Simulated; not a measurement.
# The cost of calculations on C5H10OS

C5H10OS (SMILES CC(C)C(=S)CO) has 17 atoms, and is taken here as neutral and with spin multiplicity 1. A run at the CCSD(T)/def2-SVP level (152 basis functions) finished in 1.7 min, on 2 threads of an Intel Xeon at 2.5 GHz (Skylake/Cascade Lake). Every run below took under five minutes.

Neighbour distances include: C–S 1.64 Å, C–O 1.41 Å, C–C 1.51 to 1.54 Å, O–H 0.97 Å. Single points, computed with an electronic-structure code. Hardware for each run: 2 threads of an Intel Xeon at 2.5 GHz (Skylake/Cascade Lake).
- MP2 (def2-TZVPP, 368 functions; 11 frozen orbitals): 51 s; energy −668.91382 hartree, correlation energy −1.27230 hartree
- CCSD(T) (def2-SVP, 152 functions; 11 frozen orbitals): 1.7 min; energy −668.33307 hartree, correlation energy −1.13321 hartree

No cost ratio is given, since the runs differ in settings.

Another geometry was used too. Neighbour distances include: C–S 1.62 Å, C–O 1.40 Å, C–C 1.50 to 1.53 Å, O–H 0.96 Å. Single point, run with an electronic-structure code. Settings: def2-SVP (152 functions); no search from other starts. r²SCAN-D4 took 6.3 s on 2 threads of an Intel Xeon at 2.5 GHz (Skylake/Cascade Lake). Result: energy −669.43263 hartree, HOMO–LUMO gap 2.48 eV.

The CCSD(T)/def2-SVP run was launched with `dft run input.yaml --threads 2 --pin off --max-ram 5220MiB --events-out events.jsonl --progress --plain --runs-dir runs`.

Each time is the wall time of a single run on a host shared with other jobs, which makes it rough. The times of the program are those of a development build of December 2026. Unless noted, its times include a search for a lower state from other starts. The results hold for the settings shown, and need not be converged.
